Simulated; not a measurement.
# Timings for C3H2F: PBE, CCSD(T) and more

C3H2F has 6 atoms, and is taken here as neutral and with spin multiplicity 2. A run at the CCSD(T)/def2-TZVPP level (152 basis functions) took 2.1 min, on 2 threads of an Arm Neoverse V1. Every run below took under five minutes.

Neighbour distances: C–F 1.30 Å, C–C 1.20 Å, C–H 1.08 to 1.12 Å. No bond of normal length joins CHF and C2H, which come within 2.37 Å. Single points, computed with an electronic-structure code. Settings: def2-TZVPP (152 functions); unrestricted. Each one ran with 2 threads of an Arm Neoverse V1.

| Method | Energy (hartree) | Correlation energy (hartree) | Wall time | Notes |
| --- | --- | --- | --- | --- |
| PBE-D4 | −214.86039 | – | 7.0 s |  |
| r²SCAN-D4 | −214.99459 | – | 12 s |  |
| B3LYP-D4 | −215.11688 | – | 11 s |  |
| PBE0-D4 | −214.86342 | – | 10 s |  |
| ωB97M-V | −215.03703 | – | 25 s |  |
| CCSD(T) | −214.70665 | −0.69833 | 2.1 min | 4 frozen orbitals |

No ratio to PBE-D4 is drawn for the higher levels, because of different settings or searches for a lower state. ⟨S²⟩ of the unrestricted determinant reaches 1.61, against 0.75 for a pure spin state. The T1 diagnostic reaches 0.072, so coupled cluster is less dependable here than usual.

The CCSD(T) run was launched with `dft run in.yaml --threads 2 --pin off --events-out ev --progress --plain --max-ram 4352MiB`.

Each time is the wall time of a single run on a host shared with other jobs, which makes it rough. The times of the program are those of a development build of December 2026. Unless noted, its times include a search for a lower state from other starts. Results belong to these settings; their convergence is not shown here.
